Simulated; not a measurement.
# Timings for CH6AlGa: r²SCAN, CCSD(T) and more

CH6AlGa (SMILES [CH3][AlH2-][GaH+]) has 9 atoms, and is taken here as neutral and with spin multiplicity 1. A run at the CCSD(T)/def2-TZVP level (152 basis functions) needed 31 s, on 2 threads of an Arm Neoverse V1. Every run below took under a minute.

Neighbour distances include: Ga–Al 2.70 Å, Al–C 1.99 Å, Ga–H 1.82 Å, Al–H 1.57 Å. Single points, run with an electronic-structure code. Each one ran with 2 threads of an Arm Neoverse V1.

| Method | Basis | Energy (hartree) | Wall time | Notes |
| --- | --- | --- | --- | --- |
| r²SCAN-D4 | def2-SVP (94 functions) | −2208.53030 | 1.9 s | no search from other starts |
| HF | STO-3G (38 functions) | −2180.67921 | 1.1 s |  |

No ratio is drawn from the two times, since the runs differ in settings.

Another geometry was used too. Neighbour distances include: Ga–Al 2.48 Å, Al–C 1.97 Å, Ga–H 1.62 Å, Al–H 1.60 to 1.73 Å. Single point, computed with an electronic-structure code. Settings: def2-TZVP (152 functions). CCSD(T) (15 frozen orbitals) took 31 s on 2 threads of an Arm Neoverse V1. Result: energy −2207.05000 hartree, correlation energy −0.53721 hartree.

The CCSD(T)/def2-TZVP run was launched with `dft run input.yaml --threads 2 --pin off --max-ram 4350MiB --events-out events.jsonl --progress --plain --runs-dir runs`.

Each time is the wall time of a single run on a host shared with other jobs, which makes it rough. The program was a development build of December 2026, and later builds may differ in speed. Unless noted, its times include a search for a lower state from other starts. The results hold for the settings shown, and need not be converged.
